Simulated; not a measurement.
# The cost of calculations on ZrNH4OCl3

ZrNH4OCl3 has 10 atoms, and is taken here as neutral and with spin multiplicity 1. A geometry optimisation at the B3LYP-D4/def2-SVP level (133 basis functions) took 75 s, on 4 threads of an Arm Neoverse V1. Every run below took under five minutes.

Neighbour distances at the start: Zr–Cl 2.35 to 2.36 Å, Zr–N 2.15 Å, O–H 0.97 to 0.99 Å, N–H 1.02 Å. No bond of normal length joins ZrNH2Cl3 and H2O, which come within 2.26 Å. Geometry optimisation, run with an electronic-structure code. Settings: def2-SVP (133 functions); core potential. B3LYP-D4 took 75 s on 4 threads of an Arm Neoverse V1. Result: energy −1559.89238 hartree, dipole 4.80 D.

Neighbour distances at the start: Zr–Cl 2.34 to 2.36 Å, Zr–N 2.15 Å, O–H 0.98 to 0.99 Å, N–H 1.03 Å. No bond of normal length joins ZrNH2Cl3 and H2O, which come within 2.26 Å. Geometry optimisation, computed with an electronic-structure code. Settings: def2-SVP (133 functions); core potential. PBE-D4 took 69 s on 4 threads of an Arm Neoverse V1. Result: energy −1559.12465 hartree, dipole 4.27 D.

The B3LYP-D4 run was launched with `dft run input.yaml --threads 4 --pin off --max-ram 5120MiB --backend cpu --events-out ev --progress --plain --runs-dir out`.

Times are wall-clock times, each measured once on a shared host, where other jobs can slow it. The program was a development build of December 2026, and later builds may differ in speed. Unless noted, its times include a search for a lower state from other starts. The results hold for the settings shown, and need not be converged.
